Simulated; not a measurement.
# How long does r²SCAN take for CH3F2Si?

CH3F2Si (SMILES F.F[CH][SiH]) has 7 atoms, and is taken here as neutral and with spin multiplicity 2. A run at the r²SCAN-D4/def2-SVP level (75 basis functions) needed 4.2 s, on 1 thread of an Arm Neoverse V2.

Neighbour distances include: Si–C 1.81 Å, C–F 1.40 Å, Si–H 1.47 Å, F–H 0.94 Å. No bond of normal length joins CH2FSi and HF, which come within 1.75 Å. Single points, computed with an electronic-structure code. Settings: unrestricted. Each one ran with 1 thread of an Arm Neoverse V2.

| Method | Basis | Energy (hartree) | Wall time | Notes |
| --- | --- | --- | --- | --- |
| r²SCAN-D4 | def2-SVP (75 functions) | −528.54286 | 4.2 s | no search from other starts |
| HF | STO-3G (27 functions) | −520.66004 | 0.22 s |  |

No cost ratio is given, since the runs differ in settings. ⟨S²⟩ of the unrestricted determinant reaches 1.15, against 0.75 for a pure spin state.

The r²SCAN-D4/def2-SVP run was launched with `dft run input.yaml --threads 1 --pin off --max-ram 2610MiB --events-out events.jsonl --progress --plain --runs-dir runs`.

Times are wall-clock times, each measured once on a shared host, where other jobs can slow it. The times of the program are those of a development build of December 2026. Unless noted, its times include a search for a lower state from other starts. Results belong to these settings; their convergence is not shown here.
